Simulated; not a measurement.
# The cost of calculations on GeSi2H3S

GeSi2H3S has 7 atoms, and is taken here with a charge of +1 and with spin multiplicity 1. A run at the CCSD(T)/def2-SVP level (101 basis functions) took 4.5 s, on 2 threads of an Intel Xeon 6975P-C (Granite Rapids). Every run below took under ten seconds.

Neighbour distances include: Ge–S 2.35 Å, Ge–Si 2.47 Å, Si–S 2.25 to 2.48 Å, Si–Si 2.29 Å. Single points, computed with an electronic-structure code. Hardware for each run: 2 threads of an Intel Xeon 6975P-C (Granite Rapids).

| Method | Basis | Energy (hartree) | Correlation energy (hartree) | HOMO–LUMO gap (eV) | Wall time | Notes |
| --- | --- | --- | --- | --- | --- | --- |
| PBE0 | def2-TZVPD (213 functions) | −3055.13287 | – | 4.01 | 7.2 s | also forces |
| MP2 | def2-TZVPP (216 functions) | −3052.92599 | −0.61527 | – | 6.3 s | 24 frozen orbitals |
| CCSD(T) | def2-SVP (101 functions) | −3052.27174 | −0.57267 | – | 4.5 s | 24 frozen orbitals |

No ratio to PBE0/def2-TZVPD is drawn for MP2/def2-TZVPP or CCSD(T)/def2-SVP, since the runs differ in settings.

The CCSD(T)/def2-SVP run was launched with `dft run input.yaml --threads 2 --pin off --max-ram 4350MiB --events-out events.jsonl --progress --plain --runs-dir runs`.

Times are wall-clock times, each measured once on a host shared with other jobs, which makes it rough. The times of the program are those of a development build of December 2026. Unless noted, its times include a search for a lower state from other starts. The results hold for the settings shown, and need not be converged.
